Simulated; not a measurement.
Ru2Br6 at 3 levels of theory: results, times and hardware

Ru2Br6 has 8 atoms, and is taken here with a charge of −1 and with spin multiplicity 2. A run at the PBE0-D4/def2-SVP level (254 basis functions) finished in 2.5 min, on 4 threads of an Arm Neoverse V2.

Neighbour distances: Ru–Ru 2.16 Å, Ru–Br 2.37 Å. Single points, run with an electronic-structure code. Settings: def2-SVP (254 functions); unrestricted; no search from other starts; core potential. Each one ran with 4 threads of an Arm Neoverse V2.

Method     Energy (hartree)  Wall time  Notes
PBE-D4     −15631.01448      81 s       started from an earlier run
r²SCAN-D4  −15633.29267      3.6 min    started from an earlier run
PBE0-D4    −15631.40267      2.5 min

No ratio to PBE-D4 is drawn for r²SCAN-D4 or PBE0-D4, because of different settings or a start from an earlier run. ⟨S²⟩ of the unrestricted determinant reaches 1.55, against 0.75 for a pure spin state.

The PBE0-D4 run was launched with:
    dft run in.yaml --threads 4 --pin off --events-out ev --progress --plain --max-ram 6963MiB

Each time is the wall time of a single run on a host shared with other jobs, which makes it rough. The program was a development build of December 2026, and later builds may differ in speed. Results belong to these settings; their convergence is not shown here.
